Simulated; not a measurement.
# C5H10O2: results and run times by method

C5H10O2 (SMILES CC(C)(C)C(=O)O) has 17 atoms, and is taken here as neutral and with spin multiplicity 1. A run at the CCSD(T)/def2-TZVPP level (357 basis functions) finished in 15 s, on one NVIDIA H100 GPU and 2 threads of an AMD EPYC 7R13 (Zen 3). Every run below took under a minute.

Neighbour distances: C–O 1.20 to 1.35 Å, C–C 1.52 to 1.53 Å, O–H 0.97 Å, C–H 1.09 Å. Single points, run with an electronic-structure code. Each run used one NVIDIA H100 GPU and 2 threads of an AMD EPYC 7R13 (Zen 3).

| Method | Basis | Energy (hartree) | Correlation energy (hartree) | HOMO–LUMO gap (eV) | Dipole (D) | Wall time | Notes |
| --- | --- | --- | --- | --- | --- | --- | --- |
| LDA | def2-TZVPP (357 functions) | −344.25596 | – | 5.33 | – | 9.0 s |  |
| BLYP-D4 | def2-TZVPP (357 functions) | −347.06548 | – | 5.44 | – | 9.5 s |  |
| B97M-V | def2-TZVPP (357 functions) | −347.13421 | – | 6.27 | – | 11 s |  |
| r²SCAN-D4 | def2-TZVPP (357 functions) | −346.98153 | – | 6.00 | 1.72 | 9.5 s | also forces |
| HSE06-D4 | def2-TZVPP (357 functions) | −346.76183 | – | 7.41 | – | 11 s |  |
| PBE0-D4 | def2-TZVPP (357 functions) | −346.78156 | – | 8.21 | – | 13 s |  |
| r²SCAN0-D4 | def2-TZVPP (357 functions) | −346.94092 | – | 8.60 | – | 11 s |  |
| PBE-QIDH | def2-TZVPP (357 functions) | −346.72475 | – | – | – | 14 s | 7 frozen orbitals |
| MP2 | def2-QZVPP (699 functions) | −346.49150 | −1.41878 | – | – | 11 s | 7 frozen orbitals |
| RPA@PBE | def2-TZVPP (357 functions) | −347.11060 | −2.12913 | – | – | 10 s | 7 frozen orbitals |
| CCSD(T) | def2-TZVPP (357 functions) | −346.48526 | −1.42816 | – | – | 15 s | 7 frozen orbitals |

No ratio to LDA/def2-TZVPP is drawn for the higher levels, because of different settings or a GPU on a shared host. A busy host probably lengthened several of these runs.

The CCSD(T)/def2-TZVPP run was launched with `dft run in.yaml --threads 2 --pin off --events-out ev --progress --plain --max-ram 32768MiB --backend cuda --devices 0, --max-vram 18GiB`.

Times are wall-clock times, each measured once on a host shared with other jobs, which makes it rough. Other jobs may have used the GPU too. The times of the program are those of a development build of December 2026. Unless noted, its times include a search for a lower state from other starts. The results hold for the settings shown, and need not be converged.
